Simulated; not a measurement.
# How long does RPA@PBE take for Hg3S3?

Hg3S3 has 6 atoms, and is taken here with a charge of +1 and with spin multiplicity 2. A run at the RPA@PBE/def2-TZVP level (240 basis functions) took 32 s, on 4 threads of an Arm Neoverse N1, building on an earlier run.

Neighbour distances: Hg–Hg 2.77 to 3.17 Å, Hg–S 2.40 to 2.90 Å, S–S 1.99 Å. Single points, computed with an electronic-structure code. Settings: def2-TZVP (240 functions); unrestricted; no search from other starts; core potential; started from an earlier run. Hardware for each run: 4 threads of an Arm Neoverse N1.

| Method | Energy (hartree) | Correlation energy (hartree) | Wall time | Notes |
| --- | --- | --- | --- | --- |
| PBE-D4 | −1654.53041 | – | 14 s |  |
| r²SCAN-D4 | −1655.03488 | – | 33 s |  |
| PBE0-D4 | −1654.48935 | – | 39 s | also forces |
| r²SCAN0-D4 | −1654.83605 | – | 54 s |  |
| r²SCANh-D4 | −1654.95421 | – | 52 s |  |
| PBE-QIDH | −1653.65522 | – | 39 s | 15 frozen orbitals |
| MP2 | −1651.84571 | −1.82392 | 25 s | 15 frozen orbitals |
| RPA@PBE | −1652.40777 | −2.50855 | 32 s | 15 frozen orbitals |

No ratio to PBE-D4 is drawn for the higher levels, because of different settings or a start from an earlier run.

The RPA@PBE run was launched with `dft run in.yaml --threads 4 --pin off --events-out ev --progress --plain --max-ram 4787MiB`.

Times are wall-clock times, each measured once on a shared host, where other jobs can slow it. The program was a development build of December 2026, and later builds may differ in speed. Results belong to these settings; their convergence is not shown here.
